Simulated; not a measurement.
The cost of calculations on C5H3BClN

C5H3BClN (SMILES N#CC1=CBC=C1Cl) has 11 atoms, and is taken here as neutral and with spin multiplicity 1. A run at the r²SCAN-D4/def2-SVP level (131 basis functions) needed 1.4 s, on 2 threads of an Intel Xeon 6975P-C (Granite Rapids). Every run below took under ten seconds.

Neighbour distances include: C–Cl 1.70 Å, C–N 1.15 Å, C–C 1.34 to 1.51 Å, B–C 1.55 to 1.58 Å. Single points, run with an electronic-structure code. Hardware for each run: 2 threads of an Intel Xeon 6975P-C (Granite Rapids).

Method     Basis                     Energy (hartree)  HOMO–LUMO gap (eV)  Wall time  Notes
r²SCAN-D4  def2-SVP (131 functions)  −731.52368        1.83                1.4 s      no search from other starts
HF         STO-3G (47 functions)     −721.37111        –                   0.20 s

No ratio is drawn from the two times, since the runs differ in settings.

The r²SCAN-D4/def2-SVP run was launched with:
    dft run input.yaml --threads 2 --pin off --max-ram 5220MiB --events-out events.jsonl --progress --plain --runs-dir runs

Each time is the wall time of a single run on a host shared with other jobs, which makes it rough. The program was a development build of December 2026, and later builds may differ in speed. Unless noted, its times include a search for a lower state from other starts. The results hold for the settings shown, and need not be converged.
